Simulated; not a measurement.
# Timings for C3H4N2: HF and B3LYP

C3H4N2 has 9 atoms, and is taken here with a charge of +1 and with spin multiplicity 2. A run at the B3LYP/6-31G* level (83 basis functions) took 12 s, on 1 thread of an Arm Neoverse V1. Every run below took under a minute.

Neighbour distances: C–N 1.15 to 1.38 Å, C–C 1.34 to 1.44 Å, N–H 1.01 Å, C–H 1.08 Å. Single points, computed with an electronic-structure code. Settings: unrestricted. Each one ran with 1 thread of an Arm Neoverse V1.

| Method | Basis | Energy (hartree) | Wall time |
| --- | --- | --- | --- |
| HF | 3-21G (53 functions) | −223.25143 | 1.9 s |
| B3LYP | 6-31G* (83 functions) | −225.85696 | 12 s |

No cost ratio is given, since the runs differ in settings. ⟨S²⟩ of the unrestricted determinant reaches 1.00, against 0.75 for a pure spin state.

The B3LYP/6-31G* run was launched with `dft run input.yaml --threads 1 --pin off --max-ram 2610MiB --events-out events.jsonl --progress --plain --runs-dir runs`.

Each time is the wall time of a single run on a shared host, where other jobs can slow it. The program was a development build of December 2026, and later builds may differ in speed. Unless noted, its times include a search for a lower state from other starts. The results hold for the settings shown, and need not be converged.
